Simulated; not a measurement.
# What HF and r²SCAN cost for C4H5N3Si

C4H5N3Si (SMILES N#Cc1[nH]cnc1[SiH3]) has 13 atoms, and is taken here as neutral and with spin multiplicity 1. A run at the r²SCAN-D4/def2-SVP level (141 basis functions) finished in 2.7 s, on 2 threads of an Intel Xeon 6975P-C (Granite Rapids). Every run below took under ten seconds.

Neighbour distances include: Si–C 1.88 Å, C–N 1.15 to 1.37 Å, C–C 1.39 Å, Si–H 1.46 Å. Single points, run with an electronic-structure code. Hardware for each run: 2 threads of an Intel Xeon 6975P-C (Granite Rapids).
- r²SCAN-D4 (def2-SVP, 141 functions; no search from other starts): 2.7 s; energy −608.62363 hartree, HOMO–LUMO gap 4.52 eV
- HF (STO-3G, 49 functions): 0.30 s; energy −599.32242 hartree

No ratio is drawn from the two times, since the runs differ in settings.

The r²SCAN-D4/def2-SVP run was launched with `dft run input.yaml --threads 2 --pin off --max-ram 5220MiB --events-out events.jsonl --progress --plain --runs-dir runs`.

Each time is the wall time of a single run on a shared host, where other jobs can slow it. The program was a development build of December 2026, and later builds may differ in speed. Unless noted, its times include a search for a lower state from other starts. The results hold for the settings shown, and need not be converged.
